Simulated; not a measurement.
PbF2 at 2 levels of theory: results, times and hardware

The system is a periodic cell of composition PbF2. A run at the HSE06 level (96 atoms, 1×1×1 k mesh) finished in 1.8 min, on one NVIDIA H100 GPU and 4 threads of an AMD EPYC 7R13 (Zen 3). Every run below took under five minutes.

Cell: 96 atoms, space group Fm-3m, edges of 11.797 Å, angles of 90°, 17.10 Å³ per atom. Single points with forces, populations and analysis of states, run with an electronic-structure code. Settings: a 1×1×1 k mesh; no spin polarisation. Hardware for each run: one NVIDIA H100 GPU and 4 threads of an AMD EPYC 7R13 (Zen 3).

Method  Basis        Gap (eV)  Wall time
r²SCAN  PAW, 500 eV  4.92      12 s
HSE06   PAW, 420 eV  5.72      1.8 min

No ratio is drawn from the two times, since the runs differ in settings.

The HSE06 run was launched with:
    dft run in.yaml --threads 4 --pin off --max-ram 42750MiB --runs-dir r --events-out ev --progress --plain --backend cuda --devices 0, --max-vram 37GiB

Times are wall-clock times, each measured once on a host shared with other jobs, which makes it rough. Other jobs may have used the GPU too. The times of the program are those of a development build of December 2026. Gaps are read on the k mesh, which can miss the band edges. Results belong to these settings; their convergence is not shown here.
